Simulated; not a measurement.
# C2H6BFS at 11 levels of theory: results, times and hardware

C2H6BFS (SMILES CCSBF) has 11 atoms, and is taken here as neutral and with spin multiplicity 1. A run at the CCSD(T)/def2-TZVPP level (250 basis functions) needed 2.8 min, on 4 threads of an Arm Neoverse V1.

Neighbour distances include: C–S 1.82 Å, B–S 1.78 Å, B–F 1.32 Å, C–C 1.51 Å. Single points, run with an electronic-structure code. Each run used 4 threads of an Arm Neoverse V1.

| Method | Basis | Energy (hartree) | Correlation energy (hartree) | HOMO–LUMO gap (eV) | Dipole (D) | Wall time | Notes |
| --- | --- | --- | --- | --- | --- | --- | --- |
| LDA | def2-TZVPP (250 functions) | −599.83638 | – | 4.90 | – | 1.3 s |  |
| revPBE-D4 | def2-TZVPP (250 functions) | −602.76944 | – | 5.07 | – | 2.1 s |  |
| B97M-V | def2-TZVPP (250 functions) | −602.76289 | – | 5.66 | – | 10 s |  |
| r²SCAN-D4 | def2-TZVPP (250 functions) | −602.75180 | – | 5.58 | 2.57 | 5.5 s | also forces |
| BHLYP-D4 | def2-TZVPP (250 functions) | −602.79377 | – | 9.18 | – | 3.1 s |  |
| HSE06-D4 | def2-TZVPP (250 functions) | −602.50420 | – | 6.36 | – | 3.3 s |  |
| PBE0-D4 | def2-TZVPP (250 functions) | −602.52294 | – | 7.14 | – | 3.0 s |  |
| PBE-QIDH | def2-TZVPP (250 functions) | −602.40603 | – | – | – | 5.5 s | 9 frozen orbitals |
| MP2 | def2-QZVPP (478 functions) | −602.02650 | −0.94371 | – | – | 23 s | 9 frozen orbitals |
| RPA@PBE | def2-TZVPP (250 functions) | −602.44671 | −1.44128 | – | – | 5.5 s | 9 frozen orbitals |
| CCSD(T) | def2-TZVPP (250 functions) | −602.01888 | −0.95660 | – | – | 2.8 min | 9 frozen orbitals |

With matching settings and hardware, PBE-QIDH/def2-TZVPP took about 4.2 times as long as LDA/def2-TZVPP, RPA@PBE/def2-TZVPP about 4.2 times and CCSD(T)/def2-TZVPP about 130 times. No ratio to LDA/def2-TZVPP is drawn for r²SCAN-D4/def2-TZVPP or MP2/def2-QZVPP, since the runs differ in settings.

The CCSD(T)/def2-TZVPP run was launched with `dft run in.yaml --threads 4 --pin off --events-out ev --progress --plain --max-ram 10444MiB`.

Each time is the wall time of a single run on a shared host, where other jobs can slow it. The program was a development build of December 2026, and later builds may differ in speed. Unless noted, its times include a search for a lower state from other starts. The results hold for the settings shown, and need not be converged.
